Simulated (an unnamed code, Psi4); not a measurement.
# CH5BeN at 4 levels of theory: results, times and hardware

CH5BeN has 8 atoms, and is taken here as neutral and with spin multiplicity 3, which need not be its ground state.

Neighbour distances: Be–N 1.51 Å, Be–C 1.69 Å, N–H 1.01 Å, C–H 1.09 to 1.10 Å. Single points, run with the unnamed code. Settings: def2-TZVP (111 functions); unrestricted; no search from other starts. Hardware for each run: 4 threads of an AMD EPYC 9R45 (Zen 5).

| Method | Energy (hartree) | Wall time | Notes |
| --- | --- | --- | --- |
| PBE-D4 | −110.32835 | 1.1 s | started from an earlier run |
| r²SCAN-D4 | −110.42108 | 1.6 s | started from an earlier run |
| PBE0-D4 | −110.34639 | 1.1 s |  |

No ratio to PBE-D4 is drawn for r²SCAN-D4 or PBE0-D4, because of different settings or a start from an earlier run.

Another geometry was used too. Neighbour distances: Be–N 1.51 Å, Be–C 1.73 Å, N–H 1.01 Å, C–H 1.09 Å. Single point, run with Psi4 1.11. Settings: aug-cc-pV(T+d)Z (253 functions); unrestricted; density fitting; density fitting for correlation; MP2 (no frozen orbitals). Result: energy −110.24426 hartree, correlation energy −0.45974 hartree.

The MP2/aug-cc-pV(T+d)Z run was launched with `python run.py`.

Each time is the wall time of a single run on a shared host, where other jobs can slow it. The times of the unnamed code are those of a development build of December 2026. Results belong to these settings; their convergence is not shown here.
